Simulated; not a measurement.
# What PBEsol and r²SCAN cost for CaCuI3

The system is a crystal of composition CaCuI3. A relaxation of cell and atoms at the r²SCAN+rVV10 level (10 atoms, 6×6×2 k mesh) finished in 3.2 min, on 4 threads of an Arm Neoverse V1. Every run below took under five minutes.

Starting cell: 10 atoms, space group Cmcm, edges of 7.150, 7.150 and 9.910 Å, angles of 90°, 90° and 145.4°, 28.79 Å³ per atom. Relaxation of cell and atoms, run with an electronic-structure code. Settings: plane waves to 500 eV with PAW; a 6×6×2 k mesh; no spin polarisation. r²SCAN+rVV10 took 3.2 min on 4 threads of an Arm Neoverse V1. Result: relaxed volume 29.80 Å³/atom, gap 1.79 eV.

Starting cell: 10 atoms, space group Cmcm, edges of 8.173, 8.173 and 11.271 Å, angles of 90°, 90° and 145.9°, 42.20 Å³ per atom. Relaxation of cell and atoms, computed with an electronic-structure code. Settings: plane waves to 420 eV with PAW; a 6×6×2 k mesh; no spin polarisation. PBEsol took 2.8 min on 4 threads of an Arm Neoverse V1. Result: relaxed volume 28.79 Å³/atom, gap 1.30 eV.

The r²SCAN+rVV10 run was launched with `dft run input.yaml --threads 4 --pin off --max-ram 4608MiB --backend cpu --events-out ev --progress --plain --runs-dir out`.

Times are wall-clock times, each measured once on a host shared with other jobs, which makes it rough. The times of the program are those of a development build of December 2026. Gaps are read on the k mesh, which can miss the band edges. The results hold for the settings shown, and need not be converged.
